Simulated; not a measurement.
# What HF and r²SCAN cost for C3H2Sn

C3H2Sn (SMILES C#C.[C][Sn]) has 6 atoms, and is taken here as neutral and with spin multiplicity 1. A run at the r²SCAN-D4/def2-SVP level (78 basis functions) finished in 2.3 s, on 1 thread of an Arm Neoverse V1.

Neighbour distances: Sn–C 1.87 Å, C–C 1.20 Å, C–H 1.05 Å. No bond of normal length joins CSn and C2H2, which come within 3.19 Å. Single points, computed with an electronic-structure code. Each run used 1 thread of an Arm Neoverse V1.
- r²SCAN-D4 (def2-SVP, 78 functions; no search from other starts; core potential): 2.3 s; energy −329.40618 hartree
- HF (STO-3G, 44 functions): 2.3 s; energy −6076.22751 hartree

No ratio is drawn from the two times, since the runs differ in settings.

The r²SCAN-D4/def2-SVP run was launched with `dft run input.yaml --threads 1 --pin off --max-ram 2610MiB --events-out events.jsonl --progress --plain --runs-dir runs`.

Each time is the wall time of a single run on a host shared with other jobs, which makes it rough. The times of the program are those of a development build of December 2026. Unless noted, its times include a search for a lower state from other starts. The results hold for the settings shown, and need not be converged.
